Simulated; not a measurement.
# CH5NO2Sn: results and run times by method

CH5NO2Sn has 10 atoms, and is taken here as neutral and with spin multiplicity 1. A run at the CCSD(T)/def2-TZVPP level (244 basis functions) took 3.5 min, on 4 threads of an Arm Neoverse V2.

Neighbour distances include: Sn–O 1.95 to 1.99 Å, Sn–N 2.03 Å, Sn–C 2.51 Å, C–O 1.42 Å. Single points, run with an electronic-structure code. Settings: core potential. Each one ran with 4 threads of an Arm Neoverse V2.

| Method | Basis | Energy (hartree) | Correlation energy (hartree) | HOMO–LUMO gap (eV) | Dipole (D) | Wall time | Notes |
| --- | --- | --- | --- | --- | --- | --- | --- |
| LDA | def2-TZVPP (244 functions) | −458.49380 | – | 3.70 | – | 1.1 s |  |
| BLYP-D4 | def2-TZVPP (244 functions) | −460.62062 | – | 3.72 | – | 1.8 s |  |
| B97M-V | def2-TZVPP (244 functions) | −460.66514 | – | 4.31 | – | 8.5 s |  |
| r²SCAN-D4 | def2-TZVPP (244 functions) | −460.67435 | – | 4.33 | 2.25 | 4.2 s | also forces |
| BHLYP-D4 | def2-TZVPP (244 functions) | −460.51741 | – | 8.13 | – | 2.7 s |  |
| HSE06-D4 | def2-TZVPP (244 functions) | −460.44400 | – | 5.28 | – | 2.8 s |  |
| PBE0-D4 | def2-TZVPP (244 functions) | −460.45756 | – | 6.05 | – | 2.6 s |  |
| PBE-QIDH | def2-TZVPP (244 functions) | −460.22339 | – | – | – | 4.9 s | 8 frozen orbitals |
| MP2 | def2-QZVPP (460 functions) | −459.87428 | −1.46185 | – | – | 17 s | 8 frozen orbitals |
| RPA@PBE | def2-TZVPP (244 functions) | −460.10783 | −1.78640 | – | – | 7.0 s | 8 frozen orbitals |
| CCSD(T) | def2-TZVPP (244 functions) | −459.63365 | −1.23604 | – | – | 3.5 min | 8 frozen orbitals |

With matching settings and hardware, PBE-QIDH/def2-TZVPP took about 4.4 times as long as LDA/def2-TZVPP, RPA@PBE/def2-TZVPP about 6.4 times and CCSD(T)/def2-TZVPP about 190 times. No ratio to LDA/def2-TZVPP is drawn for r²SCAN-D4/def2-TZVPP or MP2/def2-QZVPP, since the runs differ in settings.

The CCSD(T)/def2-TZVPP run was launched with `dft run in.yaml --threads 4 --pin off --events-out ev --progress --plain --max-ram 10444MiB`.

Each time is the wall time of a single run on a shared host, where other jobs can slow it. The times of the program are those of a development build of December 2026. Unless noted, its times include a search for a lower state from other starts. Results belong to these settings; their convergence is not shown here.
